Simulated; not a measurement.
What PBE0 and CCSD(T) cost for CH6BGaS

CH6BGaS has 10 atoms, and is taken here as neutral and with spin multiplicity 1. A run at the CCSD(T)/def2-SVP level (108 basis functions) took 16 s, on 2 threads of an Arm Neoverse N1.

Neighbour distances include: Ga–S 2.58 Å, Ga–B 2.40 Å, C–S 1.83 Å, B–S 1.95 Å. Single points, run with an electronic-structure code. Each one ran with 2 threads of an Arm Neoverse N1.

Method   Basis                       Energy (hartree)  Correlation energy (hartree)  HOMO–LUMO gap (eV)  Dipole (D)  Wall time  Notes
PBE0     def2-TZVPD (228 functions)  −2389.19610       –                             5.30                2.33        17 s       also forces
MP2      def2-TZVPP (236 functions)  −2387.57336       −0.70135                      –                   –           11 s       16 frozen orbitals
CCSD(T)  def2-SVP (108 functions)    −2387.06565       −0.65373                      –                   –           16 s       16 frozen orbitals

No ratio to PBE0/def2-TZVPD is drawn for MP2/def2-TZVPP or CCSD(T)/def2-SVP, since the runs differ in settings.

The CCSD(T)/def2-SVP run was launched with:
    dft run input.yaml --threads 2 --pin off --max-ram 4350MiB --events-out events.jsonl --progress --plain --runs-dir runs

Times are wall-clock times, each measured once on a host shared with other jobs, which makes it rough. The program was a development build of December 2026, and later builds may differ in speed. Unless noted, its times include a search for a lower state from other starts. The results hold for the settings shown, and need not be converged.
